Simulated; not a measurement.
Timings for Cd13H34S13: PBE, B2GP-PLYP and more

Cd13H34S13 has 60 atoms, and is taken here as neutral and with spin multiplicity 3, which need not be its ground state. A run at the B2GP-PLYP/def2-SVP level (807 basis functions) needed 1.9 min, on one NVIDIA H100 GPU and 11 threads of an AMD EPYC 7R13 (Zen 3).

Neighbour distances include: Cd–Cd 3.15 to 3.22 Å, Cd–S 2.48 to 3.05 Å, Cd–H 1.68 to 1.96 Å, S–H 1.36 to 1.42 Å. No bond of normal length joins Cd13H28S12, H2S, H2 and H2, which come within 2.37 Å. Single points, run with an electronic-structure code. Settings: unrestricted; no search from other starts; density fitting; core potential. Hardware for each run: one NVIDIA H100 GPU and 11 threads of an AMD EPYC 7R13 (Zen 3).

Method     Basis                       Energy (hartree)  Wall time  Notes
PBE-D4     def2-TZVP (1205 functions)  −7376.08515       18 s       started from an earlier run
PBE0-D4    def2-TZVP (1205 functions)  −7376.37815       40 s
B2GP-PLYP  def2-SVP (807 functions)    −7370.30816       1.9 min    65 frozen orbitals; also forces

No ratio to PBE-D4/def2-TZVP is drawn for PBE0-D4/def2-TZVP or B2GP-PLYP/def2-SVP, since the runs differ in settings.

The B2GP-PLYP/def2-SVP run was launched with:
    dft run in.yaml --threads 11 --pin off --events-out ev --progress --plain --max-ram 166912MiB --backend cuda --devices 0, --max-vram 75GiB

Times are wall-clock times, each measured once on a host shared with other jobs, which makes it rough. The program was a development build of December 2026, and later builds may differ in speed. Results belong to these settings; their convergence is not shown here.
